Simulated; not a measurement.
CH3AlFO2: results and run times by method

CH3AlFO2 (SMILES [O]C=[O+][AlH2-][F]) has 8 atoms, and is taken here as neutral and with spin multiplicity 2. A run at the r²SCAN-D4/def2-SVP level (89 basis functions) needed 1.8 s, on 2 threads of an Intel Xeon 6975P-C (Granite Rapids). Every run below took under ten seconds.

Neighbour distances include: Al–F 1.64 Å, Al–O 1.70 Å, C–O 1.19 to 1.29 Å, Al–H 1.57 Å. Single points, computed with an electronic-structure code. Settings: unrestricted. Hardware for each run: 2 threads of an Intel Xeon 6975P-C (Granite Rapids).

Method     Basis                    Energy (hartree)  Wall time  Notes
r²SCAN-D4  def2-SVP (89 functions)  −532.19129        1.8 s      no search from other starts
HF         STO-3G (32 functions)    −523.83047        0.57 s

No cost ratio is given, since the runs differ in settings. ⟨S²⟩ of the unrestricted determinant reaches 1.03, against 0.75 for a pure spin state.

The r²SCAN-D4/def2-SVP run was launched with:
    dft run input.yaml --threads 2 --pin off --max-ram 4350MiB --events-out events.jsonl --progress --plain --runs-dir runs

Times are wall-clock times, each measured once on a shared host, where other jobs can slow it. The times of the program are those of a development build of December 2026. Unless noted, its times include a search for a lower state from other starts. The results hold for the settings shown, and need not be converged.
